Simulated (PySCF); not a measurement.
# C6H11N at 2 levels of theory: results, times and hardware

C6H11N (SMILES CCN=C1CCC1) has 18 atoms, and is taken here as neutral and with spin multiplicity 1. An NMR calculation at the PBE0/pcSseg-1 level (174 basis functions) needed 20 s in PySCF, on 1 thread of an Arm Neoverse V1.

Neighbour distances: C–N 1.25 to 1.44 Å, C–C 1.50 to 1.54 Å, C–H 1.09 to 1.10 Å. NMR calculations, run with PySCF 2.14.0 (with in-house routines). Settings: density fitting. Each run used 1 thread of an Arm Neoverse V1.
- PBE0 (pcSseg-1, 174 functions; also field gradients): 20 s; mean C shielding 132.5 ppm, mean H shielding 29.32 ppm, HOMO–LUMO gap 6.82 eV
- ωB97X-D (STO-3G, 46 functions; continuum solvent, chloroform): 6.2 s; mean C shielding 188.0 ppm, mean H shielding 31.06 ppm, HOMO–LUMO gap 11.45 eV

No ratio is drawn from the two times, since the runs differ in settings.

Times are wall-clock times, each measured once on a host shared with other jobs, which makes it rough. Results belong to these settings; their convergence is not shown here.
